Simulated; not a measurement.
# AgSiH3O2: results and run times by method

AgSiH3O2 has 7 atoms, and is taken here as neutral and with spin multiplicity 1. A run at the CCSD(T)/def2-TZVP level (157 basis functions) finished in 75 s, on 2 threads of an Arm Neoverse V1.

Neighbour distances include: Ag–Si 3.00 Å, Ag–O 2.12 to 2.53 Å, Si–O 1.58 to 1.69 Å, Si–H 1.46 Å. Single points, computed with an electronic-structure code. Each one ran with 2 threads of an Arm Neoverse V1.

| Method | Basis | Energy (hartree) | Wall time | Notes |
| --- | --- | --- | --- | --- |
| r²SCAN-D4 | def2-SVP (92 functions) | −588.49986 | 1.8 s | no search from other starts; core potential |
| HF | STO-3G (49 functions) | −5581.56837 | 1.2 s |  |

No ratio is drawn from the two times, since the runs differ in settings.

Another geometry was used too. Neighbour distances include: Ag–Si 2.96 Å, Ag–O 2.09 to 2.62 Å, Si–O 1.61 to 1.71 Å, Si–H 1.50 Å. Single point, run with an electronic-structure code. Settings: def2-TZVP (157 functions); core potential. CCSD(T) (7 frozen orbitals) took 75 s on 2 threads of an Arm Neoverse V1. Result: energy −587.77690 hartree, correlation energy −1.08804 hartree.

The CCSD(T)/def2-TZVP run was launched with `dft run input.yaml --threads 2 --pin off --max-ram 4350MiB --events-out events.jsonl --progress --plain --runs-dir runs`.

Each time is the wall time of a single run on a shared host, where other jobs can slow it. The program was a development build of December 2026, and later builds may differ in speed. Unless noted, its times include a search for a lower state from other starts. The results hold for the settings shown, and need not be converged.
